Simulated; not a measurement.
# What HF and r²SCAN cost for GaSiH7O4

GaSiH7O4 (SMILES O[SiH2][O][GaH-]([OH])[OH2+]) has 13 atoms, and is taken here as neutral and with spin multiplicity 1. A run at the r²SCAN-D4/def2-SVP level (141 basis functions) needed 1.7 s, on 2 threads of an Intel Xeon 6975P-C (Granite Rapids). Every run below took under ten seconds.

Neighbour distances include: Ga–O 1.72 to 2.15 Å, Si–O 1.59 to 1.67 Å, Ga–H 1.51 Å, Si–H 1.46 Å. Single points, run with an electronic-structure code. Each run used 2 threads of an Intel Xeon 6975P-C (Granite Rapids).

| Method | Basis | Energy (hartree) | HOMO–LUMO gap (eV) | Wall time | Notes |
| --- | --- | --- | --- | --- | --- |
| r²SCAN-D4 | def2-SVP (141 functions) | −2518.86036 | 7.08 | 1.7 s | no search from other starts |
| HF | STO-3G (54 functions) | −2486.00914 | – | 0.28 s |  |

No cost ratio is given, since the runs differ in settings.

The r²SCAN-D4/def2-SVP run was launched with `dft run input.yaml --threads 2 --pin off --max-ram 6090MiB --events-out events.jsonl --progress --plain --runs-dir runs`.

Each time is the wall time of a single run on a shared host, where other jobs can slow it. The times of the program are those of a development build of December 2026. Unless noted, its times include a search for a lower state from other starts. The results hold for the settings shown, and need not be converged.
